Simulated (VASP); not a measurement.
# The cost of calculations on YSc

The system is a crystal of composition YSc. A run at the r²SCAN level (2 atoms, 11×11×11 k mesh) took 2.3 min in VASP, with 1 MPI rank on an Intel Xeon. Every run below took under five minutes.

Starting cell: 2 atoms, space group Pm-3m, edges of 3.900 Å, angles of 90°, 29.66 Å³ per atom. Relaxation of cell and atoms, run with VASP 6.6.1. Settings: plane waves to 600 eV with PAW (Sc_sv, Y_sv); a 6×6×6 k mesh; no spin polarisation. PBEsol took 2.1 min with 1 MPI rank on an Intel Xeon Platinum 8259CL (Cascade Lake). Result: relaxed volume 27.29 Å³/atom, no gap.

Another cell: 2 atoms, space group Pm-3m, edges of 3.863 Å, angles of 90°, 28.82 Å³ per atom. Single point, run with VASP 6.6.1. Settings: plane waves to 550 eV with PAW (Sc_sv, Y_sv); an 11×11×11 k mesh; no spin polarisation. r²SCAN took 2.3 min with 1 MPI rank on an Intel Xeon. Result: no gap, pressure 0.1 GPa.

The time of r²SCAN includes a first step with PBE, which took 40 s.

Each step of the r²SCAN run was launched with `mpirun -np 1 vasp_std > vasp.out`.

Each time is the wall time of a single run on a shared host, where other jobs can slow it. Results belong to these settings; their convergence is not shown here.
